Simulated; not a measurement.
# BSiH3OF2 at 11 levels of theory: results, times and hardware

BSiH3OF2 (SMILES B[Si](O)(F)F) has 8 atoms, and is taken here as neutral and with spin multiplicity 1. A run at the CCSD(T)/def2-TZVPP level (208 basis functions) needed 1.9 min, on 2 threads of an Arm Neoverse V2. Every run below took under five minutes.

Neighbour distances include: Si–F 1.59 Å, Si–O 1.62 Å, B–Si 2.00 Å, O–H 0.96 Å. Single points, computed with an electronic-structure code. Hardware for each run: 2 threads of an Arm Neoverse V2.

| Method | Basis | Energy (hartree) | Correlation energy (hartree) | HOMO–LUMO gap (eV) | Dipole (D) | Wall time | Notes |
| --- | --- | --- | --- | --- | --- | --- | --- |
| LDA | def2-TZVPP (208 functions) | −588.08922 | – | 3.67 | – | 1.3 s |  |
| revPBE-D4 | def2-TZVPP (208 functions) | −591.19824 | – | 3.94 | – | 2.1 s |  |
| B97M-V | def2-TZVPP (208 functions) | −591.19793 | – | 4.47 | – | 11 s |  |
| r²SCAN-D4 | def2-TZVPP (208 functions) | −591.19578 | – | 4.54 | 1.12 | 5.5 s | also forces |
| CAM-B3LYP-D4 | def2-TZVPP (208 functions) | −591.28925 | – | 8.91 | – | 3.3 s |  |
| HSE06-D4 | def2-TZVPP (208 functions) | −590.90802 | – | 5.52 | – | 3.3 s |  |
| PBE0-D4 | def2-TZVPP (208 functions) | −590.92816 | – | 6.31 | – | 3.0 s |  |
| PBE-QIDH | def2-TZVPP (208 functions) | −590.80871 | – | – | – | 6.0 s | 9 frozen orbitals |
| MP2 | def2-QZVPP (388 functions) | −590.47805 | −1.02992 | – | – | 22 s | 9 frozen orbitals |
| RPA@PBE | def2-TZVPP (208 functions) | −590.84030 | −1.47828 | – | – | 5.0 s | 9 frozen orbitals |
| CCSD(T) | def2-TZVPP (208 functions) | −590.42186 | −0.99795 | – | – | 1.9 min | 9 frozen orbitals |

At the same numerical settings on the same kind of machine, PBE-QIDH/def2-TZVPP took about 4.6 times as long as LDA/def2-TZVPP, RPA@PBE/def2-TZVPP about 3.9 times and CCSD(T)/def2-TZVPP about 89 times. No ratio to LDA/def2-TZVPP is drawn for r²SCAN-D4/def2-TZVPP or MP2/def2-QZVPP, since the runs differ in settings.

The CCSD(T)/def2-TZVPP run was launched with `dft run in.yaml --threads 2 --pin off --events-out ev --progress --plain --max-ram 4352MiB`.

Each time is the wall time of a single run on a shared host, where other jobs can slow it. The program was a development build of December 2026, and later builds may differ in speed. Unless noted, its times include a search for a lower state from other starts. Results belong to these settings; their convergence is not shown here.
